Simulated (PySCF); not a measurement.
Timings for C5H6N: ωB97X and PBE0

C5H6N (SMILES [CH2-]N=C1C=CC1) has 12 atoms, and is taken here with a charge of −1 and with spin multiplicity 1. An NMR calculation at the PBE0/pcSseg-1 level (132 basis functions) finished in 14 s in PySCF, on 1 thread of an AMD EPYC 7R43 (Zen 3).

Neighbour distances: C–N 1.31 to 1.32 Å, C–C 1.38 to 1.54 Å, C–H 1.09 to 1.11 Å. NMR calculation, run with PySCF 2.14.0 (with in-house routines). Settings: pcSseg-1 (132 functions); density fitting. PBE0 took 14 s on 1 thread of an AMD EPYC 7R43 (Zen 3). Result: mean C shielding 93.5 ppm, mean H shielding 27.22 ppm, HOMO–LUMO gap 3.84 eV.

The geometry is the same as above. Single point, run with PySCF 2.14.0 (with in-house routines). Settings: ma-def2-SVP (138 functions); density fitting; continuum solvent, diethylether. ωB97X-D3(BJ) took 10 s on 1 thread of an AMD EPYC 7R43 (Zen 3). Result: energy −248.79826 hartree, HOMO–LUMO gap 7.12 eV.

Times are wall-clock times, each measured once on a host shared with other jobs, which makes it rough. The results hold for the settings shown, and need not be converged.
